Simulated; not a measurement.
# Timings for CH5AlBe: HF and r²SCAN

CH5AlBe has 8 atoms, and is taken here as neutral and with spin multiplicity 1. A run at the r²SCAN-D4/def2-SVP level (66 basis functions) took 1.0 s, on 2 threads of an Intel Xeon Platinum 8259CL (Cascade Lake). Every run below took under ten seconds.

Neighbour distances: Al–C 2.02 Å, Be–Al 2.25 Å, C–H 1.10 Å. No bond of normal length joins CH3AlBe, H and H, which come within 0.78 Å. Single points, computed with an electronic-structure code. Each one ran with 2 threads of an Intel Xeon Platinum 8259CL (Cascade Lake).
- r²SCAN-D4 (def2-SVP, 66 functions; no search from other starts): 1.0 s; energy −297.94350 hartree
- HF (STO-3G, 24 functions): 0.12 s; energy −293.58808 hartree

No cost ratio is given, since the runs differ in settings.

The r²SCAN-D4/def2-SVP run was launched with `dft run input.yaml --threads 2 --pin off --max-ram 4350MiB --events-out events.jsonl --progress --plain --runs-dir runs`.

Each time is the wall time of a single run on a shared host, where other jobs can slow it. The times of the program are those of a development build of December 2026. Unless noted, its times include a search for a lower state from other starts. The results hold for the settings shown, and need not be converged.
